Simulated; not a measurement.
# How long does r²SCAN take for Ca2NiO4?

The system is a crystal of composition Ca2NiO4. A run at the r²SCAN level (7 atoms, 14×14×14 k mesh) took 5.4 min, on 2 threads of an Arm Neoverse V1. Every run below took under ten minutes.

Cell: 7 atoms, space group I4/mmm, edges of 6.426 Å, angles of 145.5°, 145.5° and 49.6°, 12.10 Å³ per atom. Single points with forces, stress, bands on a path and populations, computed with an electronic-structure code. Settings: a 14×14×14 k mesh; spin-polarised. Each run used 2 threads of an Arm Neoverse V1.
- PBE+U (plane waves to 420 eV with PAW; U = 6.2 eV on Ni): 2.2 min; no gap, pressure 0.0 GPa, largest force 0.002 eV/Å
- r²SCAN (plane waves to 500 eV with PAW; also fields on a grid): 5.4 min; no gap, pressure −8.4 GPa, largest force 0.762 eV/Å

No cost ratio is given, since the runs differ in settings.

The r²SCAN run was launched with `dft run input.yaml --threads 2 --pin off --max-ram 5120MiB --backend cpu --events-out ev --progress --plain --runs-dir out`.

Each time is the wall time of a single run on a shared host, where other jobs can slow it. The times of the program are those of a development build of December 2026. With spin, its times can include a search for a lower state. Some runs may not have reached the lowest state. The results hold for the settings shown, and need not be converged.
